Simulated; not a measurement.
# Timings for Cs2NbF6: PBE and r²SCAN

The system is a crystal of composition Cs2NbF6. A run at the r²SCAN level (9 atoms, 3×3×4 k mesh) took 18 s, on 1 thread of an Arm Neoverse V2.

Starting cell: 9 atoms, space group P-3m1, edges of 6.493, 6.493 and 5.029 Å, angles of 90°, 90° and 120°, 20.40 Å³ per atom. Relaxation of cell and atoms, computed with an electronic-structure code. Further output: populations and fields on a grid. Settings: plane waves to 420 eV with PAW; a 6×6×8 k mesh; spin-polarised. PBE took 6.9 min on 1 thread of an Arm Neoverse V1. Result: relaxed volume 20.69 Å³/atom, gap 0.29 eV, net moment 1.00 μB.

Another cell: 9 atoms, space group P-3m1, edges of 6.378, 6.378 and 4.991 Å, angles of 90°, 90° and 60°, 19.53 Å³ per atom. Single point with forces, stress and fields on a grid, run with an electronic-structure code. Settings: plane waves to 500 eV with PAW; a 3×3×4 k mesh; no spin polarisation. r²SCAN took 18 s on 1 thread of an Arm Neoverse V2. Result: no gap, pressure −2.8 GPa, largest force 0.830 eV/Å.

The forces show that the atoms are well away from equilibrium.

The r²SCAN run was launched with `dft run input.yaml --threads 1 --pin off --max-ram 2560MiB --backend cpu --events-out ev --progress --plain --runs-dir out`.

Times are wall-clock times, each measured once on a shared host, where other jobs can slow it. The times of the program are those of a development build of December 2026. With spin, its times can include a search for a lower state. Gaps are read on the k mesh, which can miss the band edges. Results belong to these settings; their convergence is not shown here.
